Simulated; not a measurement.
How long does CCSD(T) take for C2H3Ga?

C2H3Ga has 6 atoms, and is taken here with a charge of +1 and with spin multiplicity 2. A run at the CCSD(T)/def2-TZVPP level (152 basis functions) took 82 s, on 2 threads of an Arm Neoverse V1.

Neighbour distances: Ga–C 1.89 Å, C–C 1.36 Å, Ga–H 1.53 Å, C–H 1.09 Å. Single points, run with an electronic-structure code. Settings: unrestricted. Each run used 2 threads of an Arm Neoverse V1.

Method     Basis                       Energy (hartree)  Correlation energy (hartree)  Wall time  Notes
PBE-D4     def2-TZVPP (152 functions)  −2002.09211       –                             2.7 s
r²SCAN-D4  def2-TZVPP (152 functions)  −2002.42663       –                             6.5 s
B3LYP-D4   def2-TZVPP (152 functions)  −2002.54064       –                             3.7 s
PBE0-D4    def2-TZVPP (152 functions)  −2002.13569       –                             3.7 s
ωB97M-V    def2-TZVPP (152 functions)  −2002.34163       –                             12 s
B2PLYP     def2-TZVPP (152 functions)  −2002.04812       –                             6.5 s      11 frozen orbitals
MP2        def2-QZVPP (293 functions)  −2001.18992       −0.77236                      58 s       11 frozen orbitals
CCSD(T)    def2-TZVPP (152 functions)  −2000.92039       −0.54628                      82 s       11 frozen orbitals

No ratio to PBE-D4/def2-TZVPP is drawn for the higher levels, because of different settings or searches for a lower state.

The CCSD(T)/def2-TZVPP run was launched with:
    dft run in.yaml --threads 2 --pin off --events-out ev --progress --plain --max-ram 4352MiB

Times are wall-clock times, each measured once on a shared host, where other jobs can slow it. The program was a development build of December 2026, and later builds may differ in speed. Unless noted, its times include a search for a lower state from other starts. Results belong to these settings; their convergence is not shown here.
